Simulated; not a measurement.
# Timings for CBNaP: r²SCAN, CCSD(T) and more

CBNaP (SMILES [Na][C]1=[P+]=B1) has 4 atoms, and is taken here with a charge of +1 and with spin multiplicity 1. A run at the CCSD(T)/def2-TZVPP level (136 basis functions) took 25 s, on 1 thread of an Arm Neoverse V1.

Neighbour distances: C–P 1.87 Å, B–P 1.73 Å, Na–C 2.43 Å, B–C 1.41 Å. Single points, computed with an electronic-structure code. Each run used 1 thread of an Arm Neoverse V1.

| Method | Basis | Energy (hartree) | Correlation energy (hartree) | HOMO–LUMO gap (eV) | Wall time | Notes |
| --- | --- | --- | --- | --- | --- | --- |
| PBE0 | def2-TZVPD (152 functions) | −565.95563 | – | 3.74 | 6.0 s | also forces |
| CCSD(T) | def2-TZVPP (136 functions) | −565.41529 | −0.57820 | – | 25 s | 8 frozen orbitals |

No ratio is drawn from the two times, since the runs differ in settings.

Another geometry was used too. Neighbour distances: C–P 1.88 Å, B–P 1.74 Å, Na–C 2.33 Å, B–C 1.43 Å. Single point, computed with an electronic-structure code. Settings: def2-SVP (61 functions); no search from other starts. r²SCAN-D4 took 1.9 s on 1 thread of an Arm Neoverse V1. Result: energy −565.93083 hartree.

The CCSD(T)/def2-TZVPP run was launched with `dft run input.yaml --threads 1 --pin off --max-ram 2610MiB --events-out events.jsonl --progress --plain --runs-dir runs`.

Each time is the wall time of a single run on a host shared with other jobs, which makes it rough. The program was a development build of December 2026, and later builds may differ in speed. Unless noted, its times include a search for a lower state from other starts. The results hold for the settings shown, and need not be converged.
